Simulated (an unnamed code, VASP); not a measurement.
# Timings for Ca2H3Br: PBE, HSE06 and more

The system is a crystal of composition Ca2H3Br. A run at the HSE06 level (6 atoms, 6×6×2 k mesh) took 31 s in the unnamed code, on 4 threads of an Arm Neoverse V1.

Cell: 6 atoms, space group P-3m1, edges of 3.894, 3.894 and 6.855 Å, angles of 90°, 90° and 120°, 15.01 Å³ per atom. Single points with forces, stress and bands on a path, computed with the unnamed code. Settings: no spin polarisation. Each one ran with 4 threads of an Arm Neoverse V1.
- PBE (plane waves to 420 eV with PAW; 12×12×4 mesh): 3.3 s; gap 1.60 eV, pressure 0.6 GPa, largest force 0.011 eV/Å
- r²SCAN (plane waves to 500 eV with PAW; 12×12×4 mesh; also fields on a grid): 5.9 s; gap 2.11 eV, pressure 0.0 GPa, largest force 0.002 eV/Å
- HF (plane waves to 420 eV with PAW; 6×6×2 mesh): 38 s; gap 9.21 eV, pressure 6.0 GPa, largest force 0.156 eV/Å
- HSE06 (plane waves to 420 eV with PAW; 6×6×2 mesh): 31 s; gap 2.55 eV, pressure 0.3 GPa, largest force 0.017 eV/Å
- PBE0 (plane waves to 420 eV with PAW; 6×6×2 mesh): 30 s; gap 3.23 eV, pressure 0.3 GPa, largest force 0.020 eV/Å

At the same numerical settings on the same kind of machine, PBE0 took about 0.78 times as long as HF. A ratio under one can come from fewer iterations or a quieter host.

Starting cell: 6 atoms, space group P-3m1, edges of 3.850, 3.850 and 6.742 Å, angles of 90°, 90° and 60°, 14.43 Å³ per atom. Relaxation of cell and atoms, run with VASP 6.6.1. Settings: plane waves to 550 eV with PAW (Br, Ca_sv, H); a 12×12×4 k mesh; no spin polarisation; r²SCAN+rVV10. Result: relaxed volume 14.84 Å³/atom, gap 2.10 eV.

r²SCAN+rVV10 includes a first relaxation with PBE.

The HSE06 run was launched with `dft run input.yaml --threads 4 --pin off --max-ram 5529MiB --backend cpu --events-out ev --progress --plain --runs-dir out`.

Times are wall-clock times, each measured once on a shared host, where other jobs can slow it. The times of the unnamed code are those of a development build of December 2026. Gaps are read on the k mesh, which can miss the band edges. The results hold for the settings shown, and need not be converged.
